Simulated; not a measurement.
# How long does CCSDT(Q) take for BSiP?

BSiP has 3 atoms, and is taken here as neutral and with spin multiplicity 5, which need not be its ground state. A run at the CCSDT(Q)/cc-pVTZ level (98 basis functions) needed 47 s, on one NVIDIA H100 GPU and 2 threads of an AMD EPYC 7R13 (Zen 3). Every run below took under five minutes.

Neighbour distances: B–P 1.76 Å, B–Si 1.94 Å. Single points, run with an electronic-structure code. Settings: unrestricted.

| Method | Basis | Energy (hartree) | Correlation energy (hartree) | Wall time | Hardware | Notes |
| --- | --- | --- | --- | --- | --- | --- |
| LDA | cc-pVTZ (98 functions) | −652.81870 | – | 8.5 s | 1 × NVIDIA H100 + 2 threads, AMD EPYC 7R13 (Zen 3) |  |
| PBE | cc-pVTZ (98 functions) | −655.17680 | – | 4.3 s | 1 × NVIDIA H100 + 2 threads, AMD EPYC 7R13 (Zen 3) |  |
| r²SCAN | cc-pVTZ (98 functions) | −655.45359 | – | 4.6 s | 1 × NVIDIA H100 + 2 threads, AMD EPYC 7R13 (Zen 3) |  |
| HF | cc-pVTZ (98 functions) | −654.23789 | – | 3.9 s | 1 thread, AMD EPYC 7R13 (Zen 3) |  |
| B3LYP | cc-pVTZ (98 functions) | −655.55222 | – | 6.0 s | 1 × NVIDIA H100 + 2 threads, AMD EPYC 7R13 (Zen 3) |  |
| PBE0 | cc-pVTZ (98 functions) | −655.23179 | – | 5.5 s | 1 × NVIDIA H100 + 2 threads, AMD EPYC 7R13 (Zen 3) |  |
| ωB97M-V | cc-pVTZ (98 functions) | −655.46474 | – | 7.0 s | 1 × NVIDIA H100 + 2 threads, AMD EPYC 7R13 (Zen 3) |  |
| B2PLYP | cc-pVTZ (98 functions) | −655.24418 | – | 5.5 s | 1 × NVIDIA H100 + 2 threads, AMD EPYC 7R13 (Zen 3) | 11 frozen orbitals |
| RPA@PBE | cc-pVTZ (98 functions) | −654.70378 | −0.52191 | 7.0 s | 1 × NVIDIA H100 + 2 threads, AMD EPYC 7R13 (Zen 3) | 11 frozen orbitals |
| CCSD(T) | cc-pVTZ (98 functions) | −654.53903 | −0.30850 | 20 s | 1 × NVIDIA H100 + 2 threads, AMD EPYC 7R13 (Zen 3) | 11 frozen orbitals |
| CCSD(T) | def2-QZVPP (197 functions) | −654.56416 | −0.32482 | 2.4 min | 4 threads, Arm Neoverse V2 | 11 frozen orbitals |
| CCSDT(Q) | cc-pVTZ (98 functions) | −654.54466 | −0.31413 | 47 s | 1 × NVIDIA H100 + 2 threads, AMD EPYC 7R13 (Zen 3) | 11 frozen orbitals |

No ratio to PBE/cc-pVTZ is drawn for the higher levels, because of different hardware or settings or searches for a lower state. Some correlated runs don't start from the lowest Hartree–Fock determinant. ⟨S²⟩ of the unrestricted determinant reaches 6.25, against 6.00 for a pure spin state. CCSDT(Q)/cc-pVTZ lies 5.63 millihartree below CCSD(T)/cc-pVTZ. The T1 diagnostic reaches 0.072, so coupled cluster is less dependable here than usual.

The CCSDT(Q)/cc-pVTZ run was launched with `dft run in.yaml --threads 2 --pin off --events-out ev --progress --plain --max-ram 24576MiB --backend cuda --devices 0, --max-vram 18GiB`.

Each time is the wall time of a single run on a shared host, where other jobs can slow it. Other jobs may have used the GPU too. The program was a development build of December 2026, and later builds may differ in speed. Unless noted, its times include a search for a lower state from other starts. The results hold for the settings shown, and need not be converged.
